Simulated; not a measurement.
# What PBE and CCSD(T) cost for Be2H4O2

Be2H4O2 has 8 atoms, and is taken here with a charge of −1 and with spin multiplicity 2. A run at the CCSD(T)/def2-TZVPD level (160 basis functions) needed 1.7 min, on 4 threads of an Arm Neoverse V2, building on an earlier run. Every run below took under five minutes.

Neighbour distances: Be–O 1.58 Å, Be–Be 2.24 Å, O–H 0.95 Å, Be–H 1.35 Å. Single points, run with an electronic-structure code. Settings: def2-TZVPD (160 functions); unrestricted. Each one ran with 4 threads of an Arm Neoverse V2.
- PBE-D4 (no search from other starts; started from an earlier run): 3.8 s; energy −182.33878 hartree
- r²SCAN-D4 (no search from other starts; started from an earlier run): 10 s; energy −182.47139 hartree
- PBE0-D4: 11 s; energy −182.35004 hartree
- CCSD(T) (2 frozen orbitals; no search from other starts; started from an earlier run): 1.7 min; energy −182.23997 hartree, correlation energy −0.70072 hartree

No ratio to PBE-D4 is drawn for r²SCAN-D4, PBE0-D4 or CCSD(T), because of different settings or a start from an earlier run. The highest filled level lies above zero in at least one run, where the extra charge is then held only by the finite basis. The T1 diagnostic reaches 0.090, so coupled cluster is less dependable here than usual.

The CCSD(T) run was launched with `dft run in.yaml --threads 4 --pin off --events-out ev --progress --plain --max-ram 3916MiB`.

Times are wall-clock times, each measured once on a host shared with other jobs, which makes it rough. The program was a development build of December 2026, and later builds may differ in speed. Unless noted, its times include a search for a lower state from other starts. The results hold for the settings shown, and need not be converged.
